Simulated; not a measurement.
# GaPHF at 11 levels of theory: results, times and hardware

GaPHF has 4 atoms, and is taken here with a charge of +1 and with spin multiplicity 2. A run at the CCSDT(Q)/cc-pVDZ level (64 basis functions) finished in 76 s, on 1 thread of an Arm Neoverse V2.

Neighbour distances: Ga–P 2.13 Å, Ga–F 1.73 Å, P–H 1.43 Å. Single points, computed with an electronic-structure code. Settings: cc-pVDZ (64 functions); unrestricted. Hardware for each run: 1 thread of an Arm Neoverse V2.

| Method | Energy (hartree) | Correlation energy (hartree) | Wall time | Notes |
| --- | --- | --- | --- | --- |
| PBE | −2365.78764 | – | 2.0 s |  |
| r²SCAN | −2366.24859 | – | 5.5 s |  |
| HF | −2363.72358 | – | 1.4 s |  |
| B3LYP | −2366.39444 | – | 3.0 s |  |
| HSE06 | −2365.84146 | – | 3.7 s |  |
| PBE0 | −2365.85221 | – | 3.1 s |  |
| B2PLYP | −2365.71383 | – | 6.0 s | 20 frozen orbitals |
| MP2 | −2364.05497 | −0.33140 | 1.7 s | 20 frozen orbitals |
| RPA@PBE | −2364.22188 | −0.54571 | 3.4 s | 20 frozen orbitals |
| CCSD(T) | −2364.08746 | −0.36388 | 7.0 s | 20 frozen orbitals |
| CCSDT(Q) | −2364.08964 | −0.36605 | 76 s | 20 frozen orbitals |

No ratio to PBE is drawn for the higher levels, because of searches for a lower state. CCSDT(Q) lies 2.18 millihartree below CCSD(T).

The CCSDT(Q) run was launched with `dft run in.yaml --threads 1 --pin off --events-out ev --progress --plain --max-ram 2393MiB`.

Each time is the wall time of a single run on a host shared with other jobs, which makes it rough. The program was a development build of December 2026, and later builds may differ in speed. Unless noted, its times include a search for a lower state from other starts. Results belong to these settings; their convergence is not shown here.
